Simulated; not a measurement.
What PBE and r²SCAN cost for Ga2As5

The system is a crystal of composition Ga2As5. A run at the r²SCAN level (14 atoms, 12×12×2 k mesh) finished in 2.5 min, on 1 thread of an Intel Xeon Platinum 8488C (Sapphire Rapids).

Cell: 14 atoms, space group P-3m1, edges of 3.958, 3.958 and 25.187 Å, angles of 90°, 90° and 120°, 24.41 Å³ per atom. Single points with forces and stress, run with an electronic-structure code. Settings: no spin polarisation.

Method  Basis        k mesh   Gap (eV)  Pressure (GPa)  Largest force (eV/Å)  Wall time  Hardware
PBE     PAW, 420 eV  6×6×1    none      −0.1            0.078                 15 s       1 thread, AMD EPYC 7R43 (Zen 3)
r²SCAN  PAW, 500 eV  12×12×2  none      −2.1            0.338                 2.5 min    1 thread, Intel Xeon Platinum 8488C (Sapphire Rapids)

No cost ratio is given, since the runs differ in hardware and settings.

The r²SCAN run was launched with:
    dft run input.yaml --threads 1 --pin off --max-ram 2560MiB --backend cpu --events-out ev --progress --plain --runs-dir out

Each time is the wall time of a single run on a host shared with other jobs, which makes it rough. The times of the program are those of a development build of December 2026. Results belong to these settings; their convergence is not shown here.
